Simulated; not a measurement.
# How long does r²SCAN take for Ba3Ta2CoO9?

The system is a crystal of composition Ba3Ta2CoO9. A run at the r²SCAN level (15 atoms, 6×6×4 k mesh) took 30 s, on 4 threads of an Intel Xeon at 2.7 GHz.

Starting cell: 15 atoms, space group P-3m1, edges of 5.821, 5.821 and 7.174 Å, angles of 90°, 90° and 120°, 14.03 Å³ per atom. Relaxation at fixed volume, run with an electronic-structure code. Further output: populations. Settings: plane waves to 420 eV with PAW; a 4×4×4 k mesh; spin-polarised; started from an earlier run. PBE+U (U = 3.3 eV on Co) took 67 s on 4 threads of an Intel Xeon Platinum 8259CL (Cascade Lake). Result: gap 2.37 eV, net moment 3.00 μB.

Another cell: 15 atoms, space group P-3m1, edges of 5.772, 5.772 and 7.114 Å, angles of 90°, 90° and 120°, 13.68 Å³ per atom. Single point with forces and stress, run with an electronic-structure code. Settings: plane waves to 500 eV with PAW; a 6×6×4 k mesh; no spin polarisation. r²SCAN took 30 s on 4 threads of an Intel Xeon at 2.7 GHz. Result: no gap, pressure −2.4 GPa, largest force 0.466 eV/Å.

The r²SCAN run was launched with `dft run input.yaml --threads 4 --pin off --max-ram 10240MiB --backend cpu --events-out ev --progress --plain --runs-dir out`.

Times are wall-clock times, each measured once on a host shared with other jobs, which makes it rough. The times of the program are those of a development build of December 2026. Gaps are read on the k mesh, which can miss the band edges. The results hold for the settings shown, and need not be converged.
